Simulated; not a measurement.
# The cost of calculations on Si2NH7SO

Si2NH7SO (SMILES O[SiH](S)N[SiH3]) has 12 atoms, and is taken here as neutral and with spin multiplicity 3, which need not be its ground state. A run at the PBE0/def2-SVPD level (174 basis functions) needed 49 s, on 2 threads of an AMD EPYC (Zen 3). Every run below took under a minute.

Neighbour distances include: Si–S 2.16 Å, Si–O 1.67 Å, Si–N 1.74 to 1.76 Å, S–H 1.36 Å. Single point, run with an electronic-structure code. Settings: def2-SVPD (174 functions); unrestricted. PBE0 took 49 s on 2 threads of an AMD EPYC (Zen 3). Result: energy −1110.35947 hartree.

Another geometry was used too. Neighbour distances include: Si–S 2.16 Å, Si–O 1.62 Å, Si–N 1.72 to 1.74 Å, S–H 1.32 Å. Single point, run with an electronic-structure code. Settings: def2-SVP (117 functions); unrestricted; no search from other starts. r²SCAN-D4 took 18 s on 2 threads of an AMD EPYC (Zen 3). Result: energy −1110.70340 hartree.

The PBE0/def2-SVPD run was launched with `dft run input.yaml --threads 2 --pin off --max-ram 5220MiB --events-out events.jsonl --progress --plain --runs-dir runs`.

Times are wall-clock times, each measured once on a host shared with other jobs, which makes it rough. The program was a development build of December 2026, and later builds may differ in speed. Unless noted, its times include a search for a lower state from other starts. The results hold for the settings shown, and need not be converged.
